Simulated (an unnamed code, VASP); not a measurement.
# Timings for Ba2ZnP2: PBE and r²SCAN

The system is a crystal of composition Ba2ZnP2. A run at the r²SCAN level (10 atoms, 6×6×6 k mesh) finished in 2.2 min in the unnamed code, on 1 thread of an Arm Neoverse V2.

Cell: 10 atoms, space group Ibam, edges of 8.035 Å, angles of 130.3°, 70.7° and 133.2°, 28.27 Å³ per atom. Single points with forces, stress, populations and field gradients, computed with the unnamed code. Settings: a 6×6×6 k mesh. Each one ran with 1 thread of an Arm Neoverse V2.

| Method | Basis | Gap (eV) | Pressure (GPa) | Largest force (eV/Å) | Wall time | Notes |
| --- | --- | --- | --- | --- | --- | --- |
| PBE+SOC | fully relativistic PAW, 420 eV | 0.70 | 0.9 | 0.012 | 12 min | noncollinear spin; also fields on a grid |
| r²SCAN | PAW, 500 eV | 0.92 | 0.6 | 0.139 | 2.2 min | no spin polarisation |

No cost ratio is given, since the runs differ in settings.

Starting cell: 10 atoms, space group Ibam, edges of 6.330, 6.698 and 7.966 Å, angles of 65.1°, 113.4° and 90°, 27.55 Å³ per atom. Relaxation of cell and atoms, run with VASP 6.6.1. Settings: plane waves to 600 eV with PAW (Ba_sv, P, Zn); a 4×4×4 k mesh; no spin polarisation. r²SCAN result: relaxed volume 28.96 Å³/atom, gap 0.90 eV.

The r²SCAN (unnamed code) run was launched with `dft run input.yaml --threads 1 --pin off --max-ram 3072MiB --backend cpu --events-out ev --progress --plain --runs-dir out`.

Each time is the wall time of a single run on a host shared with other jobs, which makes it rough. The unnamed code was a development build of December 2026, and later builds may differ in speed. With spin, its times can include a search for a lower state. Gaps are read on the k mesh, which can miss the band edges. The results hold for the settings shown, and need not be converged.
